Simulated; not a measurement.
The cost of calculations on SiPH5O

SiPH5O has 8 atoms, and is taken here with a charge of +1 and with spin multiplicity 2. A run at the CCSD(T)/def2-TZVPP level (185 basis functions) needed 7.8 min, on 2 threads of an AMD EPYC 7B13 (Zen 3). Every run below took under ten minutes.

Neighbour distances: P–O 1.64 Å, Si–O 1.65 Å, P–H 1.42 to 1.43 Å, Si–H 1.48 to 1.49 Å. Single points, run with an electronic-structure code. Settings: unrestricted. Each one ran with 2 threads of an AMD EPYC 7B13 (Zen 3).

Method     Basis                       Energy (hartree)  Correlation energy (hartree)  Wall time  Notes
PBE-D4     def2-TZVPP (185 functions)  −708.41850        –                             4.7 s
r²SCAN-D4  def2-TZVPP (185 functions)  −708.72043        –                             9.5 s
B3LYP-D4   def2-TZVPP (185 functions)  −708.86360        –                             7.0 s
PBE0-D4    def2-TZVPP (185 functions)  −708.47418        –                             5.5 s
ωB97M-V    def2-TZVPP (185 functions)  −708.72738        –                             14 s
B2PLYP     def2-TZVPP (185 functions)  −708.51370        –                             8.0 s      11 frozen orbitals
MP2        def2-QZVPP (347 functions)  −707.77065        −0.52556                      26 s       11 frozen orbitals
CCSD(T)    def2-TZVPP (185 functions)  −707.76969        −0.54850                      7.8 min    11 frozen orbitals

No ratio to PBE-D4/def2-TZVPP is drawn for the higher levels, because of different settings or searches for a lower state.

The CCSD(T)/def2-TZVPP run was launched with:
    dft run in.yaml --threads 2 --pin off --events-out ev --progress --plain --max-ram 4352MiB

Times are wall-clock times, each measured once on a host shared with other jobs, which makes it rough. The program was a development build of December 2026, and later builds may differ in speed. Unless noted, its times include a search for a lower state from other starts. Results belong to these settings; their convergence is not shown here.
